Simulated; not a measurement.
# The cost of calculations on Ga32As31Te

The system is a supercell of composition Ga32As31Te with a charge of +1 per cell. A run at the HSE06 level (64 atoms, 1×1×1 shifted k mesh) needed 40 s, on one NVIDIA GB200 GPU and 8 threads of an Arm Neoverse V2. Every run below took under a minute.

Cell: 64 atoms, edges of 11.320 Å, angles of 90°, 22.67 Å³ per atom. Single points with forces, populations and analysis of states, run with an electronic-structure code. Settings: a 1×1×1 shifted k mesh; no spin polarisation; symmetry off. Hardware for each run: one NVIDIA GB200 GPU and 8 threads of an Arm Neoverse V2.

| Method | Basis | Gap (eV) | Largest force (eV/Å) | Wall time |
| --- | --- | --- | --- | --- |
| r²SCAN | PAW, 500 eV | 1.75 | 0.038 | 5.6 s |
| HSE06 | PAW, 420 eV | – | 0.042 | 40 s |

No ratio is drawn from the two times, since the runs differ in settings. At one k point in this cell, the results of HSE06 may be off.

The HSE06 run was launched with `dft run in.yaml --threads 8 --pin off --max-ram 118750MiB --runs-dir r --events-out ev --progress --plain --backend cuda --devices 0, --max-vram 170GiB`.

Times are wall-clock times, each measured once on a shared host, where other jobs can slow it. Other jobs may have used the GPU too. The times of the program are those of a development build of December 2026. Gaps lie between the cell's highest filled and lowest empty level on the k mesh. The results hold for the settings shown, and need not be converged.
